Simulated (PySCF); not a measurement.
# How long does PBE0 take for C11H14FN?

C11H14FN (SMILES N#CC12CCCC1C1(F)CCC2C1) has 27 atoms, and is taken here as neutral and with spin multiplicity 1. An NMR calculation at the PBE0/pcSseg-1 level (291 basis functions) needed 73 s in PySCF, on 2 threads of an Intel Xeon Platinum 8488C (Sapphire Rapids). Every run below took under five minutes.

Neighbour distances: C–F 1.37 Å, C–N 1.16 Å, C–C 1.46 to 1.58 Å, C–H 1.10 Å. NMR calculations, run with PySCF 2.14.0 (with in-house routines). Settings: pcSseg-1 (291 functions); density fitting. Hardware for each run: 2 threads of an Intel Xeon Platinum 8488C (Sapphire Rapids).

| Method | Mean C shielding (ppm) | Mean H shielding (ppm) | HOMO–LUMO gap (eV) | Wall time | Notes |
| --- | --- | --- | --- | --- | --- |
| PBE0 | 132.1 | 29.45 | 9.38 | 73 s | also field gradients and fields on a grid |
| ωB97X-D | 132.2 | 29.60 | 13.08 | 75 s |  |

No cost ratio is given, since the runs differ in settings.

Each time is the wall time of a single run on a host shared with other jobs, which makes it rough. The results hold for the settings shown, and need not be converged.
